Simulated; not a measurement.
Timings for SiH3ClF: PBE and BHLYP

SiH3ClF has 6 atoms, and is taken here as neutral and with spin multiplicity 2. A geometry optimisation at the BHLYP-D4/def2-SVP level (65 basis functions) took 3.1 min, on 1 thread of an Arm Neoverse V1. Every run below took under five minutes.

Neighbour distances at the start: Cl–F 1.58 Å, Si–H 1.48 Å. No bond of normal length joins SiH3 and ClF, which come within 3.33 Å. Geometry optimisation, computed with an electronic-structure code. Settings: def2-SVP (65 functions); unrestricted. BHLYP-D4 took 3.1 min on 1 thread of an Arm Neoverse V1. Result: energy −850.91789 hartree, dipole 2.00 D.

Neighbour distances at the start: Cl–F 1.61 Å, Si–H 1.50 Å. No bond of normal length joins SiH3 and ClF, which come within 2.78 Å. Geometry optimisation, run with an electronic-structure code. Settings: def2-SVP (65 functions); unrestricted. PBE took 72 s on 1 thread of an Arm Neoverse V1. Result: energy −850.55250 hartree, dipole 1.94 D.

The BHLYP-D4 run was launched with:
    dft run input.yaml --threads 1 --pin off --max-ram 2048MiB --backend cpu --events-out ev --progress --plain --runs-dir out

Times are wall-clock times, each measured once on a shared host, where other jobs can slow it. The program was a development build of December 2026, and later builds may differ in speed. Unless noted, its times include a search for a lower state from other starts. The results hold for the settings shown, and need not be converged.
